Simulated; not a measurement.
# What r²SCAN and CCSD(T) cost for C3H2ClNO

C3H2ClNO (SMILES Clc1cnco1) has 8 atoms, and is taken here as neutral and with spin multiplicity 1. A run at the CCSD(T)/def2-SVP level (98 basis functions) needed 11 s, on 2 threads of an Intel Xeon at 2.7 GHz. Every run below took under a minute.

Neighbour distances include: C–Cl 1.70 Å, C–O 1.36 Å, C–N 1.29 to 1.38 Å, C–C 1.36 Å. Single points, run with an electronic-structure code. Each run used 2 threads of an Intel Xeon at 2.7 GHz.

| Method | Basis | Energy (hartree) | Correlation energy (hartree) | Wall time | Notes |
| --- | --- | --- | --- | --- | --- |
| MP2 | def2-TZVPP (225 functions) | −704.73207 | −1.08353 | 11 s | 10 frozen orbitals |
| CCSD(T) | def2-SVP (98 functions) | −704.12750 | −0.92292 | 11 s | 10 frozen orbitals |

No ratio is drawn from the two times, since the runs differ in settings.

Another geometry was used too. Neighbour distances include: C–Cl 1.69 Å, C–O 1.34 to 1.35 Å, C–N 1.29 to 1.36 Å, C–C 1.36 Å. Single point, computed with an electronic-structure code. Settings: def2-SVP (98 functions); no search from other starts. r²SCAN-D4 took 2.5 s on 2 threads of an Intel Xeon at 2.7 GHz. Result: energy −705.18008 hartree.

The CCSD(T)/def2-SVP run was launched with `dft run input.yaml --threads 2 --pin off --max-ram 4350MiB --events-out events.jsonl --progress --plain --runs-dir runs`.

Times are wall-clock times, each measured once on a shared host, where other jobs can slow it. The times of the program are those of a development build of December 2026. Unless noted, its times include a search for a lower state from other starts. The results hold for the settings shown, and need not be converged.
